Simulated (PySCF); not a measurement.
# Timings for C5H7BN2O2S: KT3 and B3LYP

C5H7BN2O2S (SMILES CSc1cnc(B(O)O)cn1) has 18 atoms, and is taken here as neutral and with spin multiplicity 1. A run at the B3LYP/def2-SVP level (193 basis functions) needed 15 s in PySCF, on 1 thread of an Arm Neoverse V2.

Neighbour distances include: C–S 1.75 to 1.81 Å, C–N 1.31 to 1.35 Å, B–O 1.35 Å, C–C 1.39 to 1.40 Å. Single point, run with PySCF 2.14.0 (with in-house routines). Settings: def2-SVP (193 functions); density fitting. B3LYP took 15 s on 1 thread of an Arm Neoverse V2. Result: energy −877.39380 hartree, HOMO–LUMO gap 4.73 eV, dipole 0.64 D.

The geometry is the same as above. NMR calculation, computed with PySCF 2.14.0 (with in-house routines). Settings: 6-31G* (172 functions); density fitting. KT3 took 39 s on 1 thread of an Arm Neoverse V2. Result: mean C shielding 83.3 ppm, mean H shielding 27.81 ppm, HOMO–LUMO gap 3.41 eV.

Times are wall-clock times, each measured once on a host shared with other jobs, which makes it rough. The results hold for the settings shown, and need not be converged.
